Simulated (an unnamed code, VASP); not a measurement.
# How long does r²SCAN take for Hf4N2O?

The system is a crystal of composition Hf4N2O. A run at the r²SCAN level (7 atoms, 10×10×10 k mesh) took 2.0 min in the unnamed code, on 1 thread of an Arm Neoverse V1.

Starting cell: 7 atoms, space group I4/mmm, edges of 5.517 Å, angles of 131°, 131° and 71.8°, 13.35 Å³ per atom. Relaxation of cell and atoms, run with VASP 6.6.1. Settings: plane waves to 600 eV with PAW (Hf_pv, N, O); a 10×10×10 k mesh; no spin polarisation; PBE. Result: relaxed volume 13.24 Å³/atom, no gap.

Another cell: 7 atoms, space group I4/mmm, edges of 5.519 Å, angles of 131.1°, 131.1° and 71.7°, 13.36 Å³ per atom. Single point with forces and stress, computed with the unnamed code. Settings: plane waves to 500 eV with PAW; a 10×10×10 k mesh; no spin polarisation. r²SCAN took 2.0 min on 1 thread of an Arm Neoverse V1. Result: no gap, pressure −3.5 GPa, largest force 0.085 eV/Å.

The r²SCAN run was launched with `dft run input.yaml --threads 1 --pin off --max-ram 2560MiB --backend cpu --events-out ev --progress --plain --runs-dir out`.

Times are wall-clock times, each measured once on a shared host, where other jobs can slow it. The unnamed code was a development build of December 2026, and later builds may differ in speed. The results hold for the settings shown, and need not be converged.
